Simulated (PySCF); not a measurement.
# How long does B3LYP take for C5H7F?

C5H7F (SMILES C=C(C)C(=C)F) has 13 atoms, and is taken here as neutral and with spin multiplicity 1. An NMR calculation at the B3LYP/pcSseg-1 level (137 basis functions) needed 10 s in PySCF, on 1 thread of an Arm Neoverse V1.

Neighbour distances: C–F 1.34 Å, C–C 1.34 to 1.50 Å, C–H 1.09 to 1.10 Å. NMR calculations, run with PySCF 2.14.0 (with in-house routines). Settings: pcSseg-1 (137 functions); density fitting. Each run used 1 thread of an Arm Neoverse V1.

| Method | Mean C shielding (ppm) | Mean H shielding (ppm) | HOMO–LUMO gap (eV) | Wall time |
| --- | --- | --- | --- | --- |
| B97-D | 72.8 | 27.76 | 4.01 | 16 s |
| PBE | 70.6 | 27.51 | 3.98 | 16 s |
| B3LYP | 68.0 | 27.70 | 5.53 | 10 s |
| B97-2 | 75.2 | 27.66 | 5.65 | 12 s |
| PBE0 | 73.6 | 27.52 | 5.94 | 12 s |

At the same numerical settings on the same kind of machine, PBE0 took about 0.76 times as long as PBE. A ratio under one can come from fewer iterations or a quieter host.

Each time is the wall time of a single run on a shared host, where other jobs can slow it. Results belong to these settings; their convergence is not shown here.
